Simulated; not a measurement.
Zn4S4 at 3 levels of theory: results, times and hardware

Zn4S4 has 8 atoms, and is taken here with a charge of +1 and with spin multiplicity 2. A run at the PBE0-D4/def2-SVP level (196 basis functions) needed 13 s, on 4 threads of an Arm Neoverse V2.

Neighbour distances: Zn–Zn 3.02 Å, Zn–S 2.17 Å. Single points, run with an electronic-structure code. Settings: def2-SVP (196 functions); unrestricted; no search from other starts. Each one ran with 4 threads of an Arm Neoverse V2.

Method      Energy (hartree)  Wall time  Notes
PBE-D4      −8707.07647       6.0 s      started from an earlier run
PBE0-D4     −8707.29510       13 s
r²SCAN0-D4  −8708.52748       26 s       started from an earlier run

No ratio to PBE-D4 is drawn for PBE0-D4 or r²SCAN0-D4, because of different settings or a start from an earlier run.

The PBE0-D4 run was launched with:
    dft run in.yaml --threads 4 --pin off --events-out ev --progress --plain --max-ram 4787MiB

Each time is the wall time of a single run on a shared host, where other jobs can slow it. The program was a development build of December 2026, and later builds may differ in speed. The results hold for the settings shown, and need not be converged.
